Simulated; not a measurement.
# C8H16: results and run times by method

C8H16 (SMILES CC(C)=CC(C)(C)C) has 24 atoms, and is taken here as neutral and with spin multiplicity 1. A run at the CCSD(T)/def2-TZVPP level (472 basis functions) finished in 44 s, on one NVIDIA H100 GPU and 5 threads of an AMD EPYC 7R13 (Zen 3). Every run below took under a minute.

Neighbour distances: C–C 1.33 to 1.53 Å, C–H 1.09 to 1.10 Å. Single points, computed with an electronic-structure code. Each run used one NVIDIA H100 GPU and 5 threads of an AMD EPYC 7R13 (Zen 3).

| Method | Basis | Energy (hartree) | Correlation energy (hartree) | HOMO–LUMO gap (eV) | Dipole (D) | Wall time | Notes |
| --- | --- | --- | --- | --- | --- | --- | --- |
| LDA | def2-TZVPP (472 functions) | −311.59733 | – | 5.10 | – | 13 s |  |
| revPBE-D4 | def2-TZVPP (472 functions) | −314.55022 | – | 5.20 | – | 16 s |  |
| B97M-V | def2-TZVPP (472 functions) | −314.60629 | – | 5.66 | – | 21 s |  |
| r²SCAN-D4 | def2-TZVPP (472 functions) | −314.39414 | – | 5.59 | 0.42 | 17 s | also forces |
| CAM-B3LYP-D4 | def2-TZVPP (472 functions) | −314.41753 | – | 9.69 | – | 26 s |  |
| HSE06-D4 | def2-TZVPP (472 functions) | −314.19129 | – | 6.49 | – | 26 s |  |
| PBE0-D4 | def2-TZVPP (472 functions) | −314.21296 | – | 7.26 | – | 15 s |  |
| B2PLYP | def2-TZVPP (472 functions) | −314.28201 | – | – | – | 20 s | 8 frozen orbitals |
| MP2 | def2-QZVPP (936 functions) | −313.85059 | −1.47856 | – | – | 26 s | 8 frozen orbitals |
| RPA@PBE | def2-TZVPP (472 functions) | −314.61671 | −2.33367 | – | – | 17 s | 8 frozen orbitals |
| CCSD(T) | def2-TZVPP (472 functions) | −313.89243 | −1.53484 | – | – | 44 s | 8 frozen orbitals |

No ratio to LDA/def2-TZVPP is drawn for the higher levels, because of different settings or a GPU on a shared host. A busy host probably lengthened these runs.

The CCSD(T)/def2-TZVPP run was launched with `dft run in.yaml --threads 5 --pin off --events-out ev --progress --plain --max-ram 66560MiB --backend cuda --devices 0, --max-vram 37GiB`.

Times are wall-clock times, each measured once on a shared host, where other jobs can slow it. Other jobs may have used the GPU too. The program was a development build of December 2026, and later builds may differ in speed. Unless noted, its times include a search for a lower state from other starts. The results hold for the settings shown, and need not be converged.
